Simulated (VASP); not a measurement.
# How long does r²SCAN take for ScIn2Sb3?

The system is a crystal of composition ScIn2Sb3. A run at the r²SCAN level (6 atoms, 10×10×10 k mesh) took 2.2 h in VASP, with 1 MPI rank on an Intel Xeon (Emerald Rapids).

Cell: 6 atoms, space group I4/mmm, edges of 9.904 Å, angles of 155.3°, 155.3° and 35.2°, 28.25 Å³ per atom. Single points with forces and stress, run with VASP 6.6.1. Settings: a 10×10×10 k mesh; no spin polarisation. Hardware for each run: 1 MPI rank on an Intel Xeon (Emerald Rapids).
- PBE (plane waves to 500 eV with PAW (In_d, Sb, Sc_sv)): 23 min; no gap, pressure 0.0 GPa, largest force 0.002 eV/Å
- r²SCAN (plane waves to 550 eV with PAW (In_d, Sb, Sc_sv)): 2.2 h; no gap, pressure −1.0 GPa, largest force 0.175 eV/Å

No cost ratio is given, since the runs differ in settings. The time of r²SCAN includes a first step with PBE, which took 30 min.

Each step of the r²SCAN run was launched with `mpirun -np 1 vasp_std > vasp.out`.

Each time is the wall time of a single run on a host shared with other jobs, which makes it rough. The results hold for the settings shown, and need not be converged.
